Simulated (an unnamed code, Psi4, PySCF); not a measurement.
# C7H14: results and run times by method

C7H14 (SMILES CC1CCCCC1) has 21 atoms, and is taken here as neutral and with spin multiplicity 1. A run at the CCSD(T)/def2-TZVPP level (413 basis functions) needed 33 s in the unnamed code, on one NVIDIA H100 GPU and 2 threads of an AMD EPYC 7R13 (Zen 3).

Neighbour distances: C–C 1.52 to 1.53 Å, C–H 1.09 to 1.10 Å. Single points, computed with the unnamed code. Each run used one NVIDIA H100 GPU and 2 threads of an AMD EPYC 7R13 (Zen 3).

| Method | Basis | Energy (hartree) | Correlation energy (hartree) | HOMO–LUMO gap (eV) | Dipole (D) | Wall time | Notes |
| --- | --- | --- | --- | --- | --- | --- | --- |
| LDA | def2-TZVPP (413 functions) | −272.67757 | – | 7.07 | – | 13 s |  |
| BLYP-D4 | def2-TZVPP (413 functions) | −275.14994 | – | 7.09 | – | 13 s |  |
| B97M-V | def2-TZVPP (413 functions) | −275.30251 | – | 7.67 | – | 15 s |  |
| r²SCAN-D4 | def2-TZVPP (413 functions) | −275.11844 | – | 8.12 | 0.06 | 16 s | also forces |
| HSE06-D4 | def2-TZVPP (413 functions) | −274.94529 | – | 8.50 | – | 11 s |  |
| PBE0-D4 | def2-TZVPP (413 functions) | −274.96436 | – | 9.26 | – | 15 s |  |
| r²SCAN0-D4 | def2-TZVPP (413 functions) | −275.10293 | – | 9.90 | – | 13 s |  |
| PBE-QIDH | def2-TZVPP (413 functions) | −274.91769 | – | – | – | 13 s | 7 frozen orbitals |
| MP2 | def2-QZVPP (819 functions) | −274.64405 | −1.29411 | – | – | 27 s | 7 frozen orbitals |
| RPA@PBE | def2-TZVPP (413 functions) | −275.31377 | −2.04054 | – | – | 16 s | 7 frozen orbitals |
| CCSD(T) | def2-TZVPP (413 functions) | −274.67947 | −1.34207 | – | – | 33 s | 7 frozen orbitals |

No ratio to LDA/def2-TZVPP is drawn for the higher levels, because of different settings or a GPU on a shared host. A busy host probably lengthened several of these runs.

Neighbour distances: C–C 1.52 to 1.53 Å, C–H 1.09 to 1.10 Å. Single points, computed with the unnamed code. Settings: STO-3G (49 functions).

| Method | Energy (hartree) | Correlation energy (hartree) | HOMO–LUMO gap (eV) | Dipole (D) | Wall time | Hardware | Notes |
| --- | --- | --- | --- | --- | --- | --- | --- |
| HF | −270.05975 | – | 25.67 | 0.03 | 1.1 s | 4 threads, Intel Xeon Platinum 8375C (Ice Lake) | also forces |
| CCSDT | −270.53380 | −0.47406 | – | – | 13 s | 4 threads, Arm Neoverse V2 | 7 frozen orbitals |

No ratio is drawn from the two times, since the runs differ in hardware and settings.

The geometry is the same as just above. Single points, run with Psi4 1.11. Settings: def2-TZVP (301 functions); density fitting.

| Method | Energy (hartree) | Correlation energy (hartree) | HOMO–LUMO gap (eV) | Dipole (D) | Hardware | Notes |
| --- | --- | --- | --- | --- | --- | --- |
| PBE | −274.88937 | – | 7.31 | 0.14 | 1 thread, Intel Xeon Platinum 8259CL (Cascade Lake) |  |
| M06-L | −275.24686 | – | 8.36 | 0.13 | 1 thread, Intel Xeon Platinum 8175M (Skylake) | also forces |
| HF | −273.33679 | – | 15.16 | 0.12 | 1 thread, Intel Xeon Platinum 8259CL (Cascade Lake) |  |
| ωB97M-V | −275.12929 | – | 13.07 | 0.13 | 1 thread, Intel Xeon Platinum 8259CL (Cascade Lake) |  |
| B2PLYP | −275.00551 | – | – | – | 1 thread, Intel Xeon Platinum 8259CL (Cascade Lake) | 7 frozen orbitals; density fitting for correlation |
| MP2 | −274.51598 | −1.17919 | – | – | 1 thread, Intel Xeon Platinum 8259CL (Cascade Lake) | 7 frozen orbitals; density fitting for correlation |

Neighbour distances: C–C 1.52 to 1.53 Å, C–H 1.09 to 1.10 Å. Single points, run with PySCF 2.14.0. Settings: def2-SVP (168 functions). Hardware for each run: 1 thread of an Intel Xeon at 2.7 GHz.

| Method | Energy (hartree) | HOMO–LUMO gap (eV) | Dipole (D) |
| --- | --- | --- | --- |
| PBE | −274.59312 | 7.62 | 0.03 |
| r²SCAN | −274.81224 | 8.52 | 0.02 |
| B3LYP | −274.99328 | 9.30 | 0.02 |

The CCSD(T)/def2-TZVPP run was launched with `dft run in.yaml --threads 2 --pin off --events-out ev --progress --plain --max-ram 32768MiB --backend cuda --devices 0, --max-vram 18GiB`.

Times are wall-clock times, each measured once on a host shared with other jobs, which makes it rough. Other jobs may have used the GPU too. The times of the unnamed code are those of a development build of December 2026. Unless noted, its times include a search for a lower state from other starts. Results belong to these settings; their convergence is not shown here.
